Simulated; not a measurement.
# C6H9FO: results and run times by method

C6H9FO (SMILES CC1C=C(F)OC1C) has 17 atoms, and is taken here as neutral and with spin multiplicity 1. A run at the CCSD(T)/def2-SVP level (157 basis functions) needed 56 s, on 4 threads of an Arm Neoverse V1.

Neighbour distances: C–F 1.32 Å, C–O 1.34 to 1.46 Å, C–C 1.34 to 1.56 Å, C–H 1.09 to 1.11 Å. Single points, computed with an electronic-structure code. Each one ran with 4 threads of an Arm Neoverse V1.

| Method | Basis | Energy (hartree) | Correlation energy (hartree) | Wall time | Notes |
| --- | --- | --- | --- | --- | --- |
| MP2 | def2-TZVPP (374 functions) | −408.35913 | −1.47838 | 11 s | 8 frozen orbitals |
| CCSD(T) | def2-SVP (157 functions) | −407.70071 | −1.29057 | 56 s | 8 frozen orbitals |

No ratio is drawn from the two times, since the runs differ in settings.

Another geometry was used too. Neighbour distances: C–F 1.33 Å, C–O 1.35 to 1.44 Å, C–C 1.32 to 1.56 Å, C–H 1.07 to 1.10 Å. Single point, run with an electronic-structure code. Settings: def2-SVP (157 functions); no search from other starts. r²SCAN-D4 took 2.2 s on 4 threads of an Arm Neoverse V1. Result: energy −408.57028 hartree.

The CCSD(T)/def2-SVP run was launched with `dft run input.yaml --threads 4 --pin off --max-ram 7830MiB --events-out events.jsonl --progress --plain --runs-dir runs`.

Times are wall-clock times, each measured once on a host shared with other jobs, which makes it rough. The program was a development build of December 2026, and later builds may differ in speed. Unless noted, its times include a search for a lower state from other starts. The results hold for the settings shown, and need not be converged.
